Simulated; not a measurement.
# GeNH5Se at 3 levels of theory: results, times and hardware

GeNH5Se (SMILES N[Se][GeH3]) has 8 atoms, and is taken here as neutral and with spin multiplicity 1. A run at the CCSD(T)/def2-TZVP level (157 basis functions) finished in 85 s, on 2 threads of an Intel Xeon at 2.5 GHz (Skylake/Cascade Lake). Every run below took under five minutes.

Neighbour distances: Ge–Se 2.36 Å, N–Se 1.88 Å, Ge–H 1.54 Å, N–H 1.02 Å. Single points, run with an electronic-structure code. Each one ran with 2 threads of an Intel Xeon at 2.5 GHz (Skylake/Cascade Lake).

| Method | Basis | Energy (hartree) | Correlation energy (hartree) | HOMO–LUMO gap (eV) | Dipole (D) | Wall time | Notes |
| --- | --- | --- | --- | --- | --- | --- | --- |
| PBE0 | def2-TZVPD (193 functions) | −4535.72711 | – | 5.81 | 0.88 | 15 s | also forces |
| CCSD(T) | def2-TZVP (157 functions) | −4533.38228 | −0.79144 | – | – | 85 s | 19 frozen orbitals |

No ratio is drawn from the two times, since the runs differ in settings.

Another geometry was used too. Neighbour distances: Ge–Se 2.33 Å, N–Se 1.88 Å, Ge–H 1.50 Å, N–H 1.02 Å. Single point, computed with an electronic-structure code. Settings: def2-SVP (103 functions); no search from other starts. r²SCAN-D4 took 3.9 s on 2 threads of an Intel Xeon at 2.5 GHz (Skylake/Cascade Lake). Result: energy −4535.66647 hartree.

The CCSD(T)/def2-TZVP run was launched with `dft run input.yaml --threads 2 --pin off --max-ram 4350MiB --events-out events.jsonl --progress --plain --runs-dir runs`.

Each time is the wall time of a single run on a host shared with other jobs, which makes it rough. The times of the program are those of a development build of December 2026. Unless noted, its times include a search for a lower state from other starts. The results hold for the settings shown, and need not be converged.
